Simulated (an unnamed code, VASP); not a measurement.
# What PBE and G₀W₀@HSE06 cost for BiOBr

The system is a crystal of composition BiOBr. A run at the G₀W₀@HSE06 level (6 atoms, 4×4×2 k mesh) needed 49 s in the unnamed code, on one NVIDIA H100 GPU and 2 threads of an AMD EPYC 7R13 (Zen 3).

Cell: 6 atoms, space group P4/nmm, edges of 3.916, 3.916 and 8.077 Å, angles of 90°, 20.64 Å³ per atom. Single points, run with the unnamed code. Settings: no spin polarisation.

| Method | Basis | k mesh | Gap (eV) | Pressure (GPa) | Largest force (eV/Å) | Wall time | Hardware | Notes |
| --- | --- | --- | --- | --- | --- | --- | --- | --- |
| PBE | PAW, 420 eV | 6×6×2 | 2.23 | 4.0 | 0.409 | 2.5 s | 1 thread, AMD EPYC 9R14 (Zen 4) | also forces and stress |
| r²SCAN | PAW, 500 eV | 6×6×2 | 2.60 | 1.5 | 0.091 | 6.2 s | 2 threads, Arm Neoverse V2 | also forces and stress |
| HSE06 | PAW, 420 eV | 4×4×2 | 3.19 | 0.6 | 0.151 | 25 s | 1 × NVIDIA H100 + 2 threads, AMD EPYC 7R13 (Zen 3) | also forces, stress and bands on a path |
| HSE06 | PAW, 420 eV | 6×6×2 | 3.09 | 0.6 | 0.151 | 93 s | 1 × NVIDIA H100 + 2 threads, AMD EPYC 7R13 (Zen 3) | also forces, stress, bands on a path and fields on a grid |
| PBE0 | PAW, 420 eV | 4×4×2 | 3.87 | 0.5 | 0.144 | 31 s | 1 × NVIDIA H100 + 2 threads, AMD EPYC 7R13 (Zen 3) | also forces, stress and bands on a path |
| G₀W₀@HSE06 | PAW, 420 eV | 4×4×2 | 3.52 | – | – | 49 s | 1 × NVIDIA H100 + 2 threads, AMD EPYC 7R13 (Zen 3) | 281 empty bands; screening to 100 eV; contour deformation |
| G₀W₀@PBEsol | PAW, 420 eV | 4×4×2 | 3.24 | – | – | 24 s | 1 × NVIDIA H100 + 2 threads, AMD EPYC 7R13 (Zen 3) | 623 empty bands; screening to 170 eV; contour deformation |

No ratio to PBE is drawn for the higher levels, since the runs differ in hardware and settings. From PBE to HSE06 (6×6×2 mesh) the gap goes from 2.23 to 3.09 eV. The 3.52 eV of G₀W₀@HSE06 is a quasiparticle gap; its starting point has 3.19 eV.

The starting cell is the same as above. Relaxations of cell and atoms, run with VASP 6.6.1. Settings: plane waves to 600 eV with PAW (Bi_d, Br, O); an 8×8×4 k mesh; no spin polarisation.

| Method | Relaxed volume (Å³/atom) | Gap (eV) |
| --- | --- | --- |
| PBEsol | 20.96 | 2.11 |
| r²SCAN | 21.82 | 2.61 |

The cell relaxes to 21.82 Å³ per atom with r²SCAN, against 20.96 with PBEsol.

Each step of the r²SCAN (VASP) run was launched with `mpirun -np 4 vasp_std > vasp.out`.

Times are wall-clock times, each measured once on a host shared with other jobs, which makes it rough. Other jobs may have used the GPU too. The unnamed code was a development build of December 2026, and later builds may differ in speed. Gaps are read on the k mesh, which can miss the band edges. The results hold for the settings shown, and need not be converged.
